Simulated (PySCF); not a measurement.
# Timings for C3H5ClFGa: KT3 and PBE0

C3H5ClFGa has 11 atoms, and is taken here as neutral and with spin multiplicity 1. An NMR calculation at the PBE0/pcSseg-1 level (158 basis functions) needed 28 s in PySCF, on 1 thread of an Arm Neoverse N1. Every run below took under a minute.

Neighbour distances include: Ga–Cl 2.44 Å, Ga–C 2.06 Å, C–Cl 1.74 Å, C–F 1.34 Å. NMR calculations with field gradients, computed with PySCF 2.14.0 (with in-house routines). Settings: density fitting. Hardware for each run: 1 thread of an Arm Neoverse N1.

| Method | Basis | Mean C shielding (ppm) | Mean H shielding (ppm) | HOMO–LUMO gap (eV) | Wall time | Notes |
| --- | --- | --- | --- | --- | --- | --- |
| KT3 | def2-SVP (131 functions) | 97.4 | 27.14 | 4.74 | 31 s | also a triplet excitation |
| PBE0 | pcSseg-1 (158 functions) | 79.7 | 26.94 | 6.67 | 28 s |  |

No ratio is drawn from the two times, since the runs differ in settings.

Each time is the wall time of a single run on a host shared with other jobs, which makes it rough. The results hold for the settings shown, and need not be converged.
